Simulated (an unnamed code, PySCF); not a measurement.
# Timings for C6H5NO2: r²SCAN, CCSD(T) and more

C6H5NO2 (SMILES COc1ccc(C#N)o1) has 14 atoms, and is taken here as neutral and with spin multiplicity 1. A run at the CCSD(T)/def2-SVP level (151 basis functions) needed 3.1 min in the unnamed code, on 2 threads of an AMD EPYC (Zen 3).

Neighbour distances: C–O 1.32 to 1.43 Å, C–N 1.17 Å, C–C 1.38 to 1.42 Å, C–H 1.09 to 1.10 Å. Single points, computed with the unnamed code. Each run used 2 threads of an AMD EPYC (Zen 3).

| Method | Basis | Energy (hartree) | Correlation energy (hartree) | Wall time | Notes |
| --- | --- | --- | --- | --- | --- |
| MP2 | def2-TZVPP (349 functions) | −435.99684 | −1.59196 | 47 s | 9 frozen orbitals |
| CCSD(T) | def2-SVP (151 functions) | −435.28821 | −1.38404 | 3.1 min | 9 frozen orbitals |

No cost ratio is given, since the runs differ in settings.

Another geometry was used too. Neighbour distances: C–O 1.33 to 1.42 Å, C–N 1.15 Å, C–C 1.37 to 1.41 Å, C–H 1.07 to 1.09 Å. NMR calculation, computed with PySCF 2.14.0 (with in-house routines). Settings: ANO-RCC-VDZP (151 functions); density fitting; CAM-B3LYP. Result: mean C shielding 77.9 ppm, mean H shielding 26.66 ppm, HOMO–LUMO gap 7.87 eV.

Another geometry was used too. Neighbour distances: C–O 1.33 to 1.41 Å, C–N 1.15 Å, C–C 1.37 to 1.41 Å, C–H 1.07 to 1.09 Å. Single point, computed with the unnamed code. Settings: def2-SVP (151 functions); no search from other starts. r²SCAN-D4 took 5.4 s on 2 threads of an AMD EPYC (Zen 3). Result: energy −436.22808 hartree, HOMO–LUMO gap 4.04 eV.

The CCSD(T)/def2-SVP run was launched with `dft run input.yaml --threads 2 --pin off --max-ram 5220MiB --events-out events.jsonl --progress --plain --runs-dir runs`.

Times are wall-clock times, each measured once on a host shared with other jobs, which makes it rough. The times of the unnamed code are those of a development build of December 2026. Unless noted, its times include a search for a lower state from other starts. The results hold for the settings shown, and need not be converged.
